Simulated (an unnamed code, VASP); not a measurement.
# What r²SCAN cost for CuTlF2

The system is a crystal of composition CuTlF2. A relaxation of cell and atoms at the r²SCAN+rVV10 level (8 atoms, 8×8×8 k mesh) took 1.8 min in the unnamed code, on 4 threads of an Arm Neoverse V2.

Starting cell: 8 atoms, space group I-42d, edges of 6.968 Å, angles of 139.9°, 139.9° and 58.1°, 17.42 Å³ per atom. Relaxation of cell and atoms, computed with the unnamed code. Settings: plane waves to 500 eV with PAW; an 8×8×8 k mesh; no spin polarisation. r²SCAN+rVV10 took 1.8 min on 4 threads of an Arm Neoverse V2. Result: relaxed volume 17.20 Å³/atom, gap 1.19 eV.

The cell is the same as at the start above. Single point with forces and stress, computed with VASP 6.6.1. Settings: plane waves to 600 eV with PAW (Cu, F, Tl_d); a 6×6×6 k mesh; no spin polarisation; PBEsol. Result: gap 0.99 eV, pressure 0.0 GPa, largest force 0.020 eV/Å.

The r²SCAN+rVV10 run was launched with `dft run input.yaml --threads 4 --pin off --max-ram 4608MiB --backend cpu --events-out ev --progress --plain --runs-dir out`.

Each time is the wall time of a single run on a host shared with other jobs, which makes it rough. The times of the unnamed code are those of a development build of December 2026. Gaps are read on the k mesh, which can miss the band edges. Results belong to these settings; their convergence is not shown here.
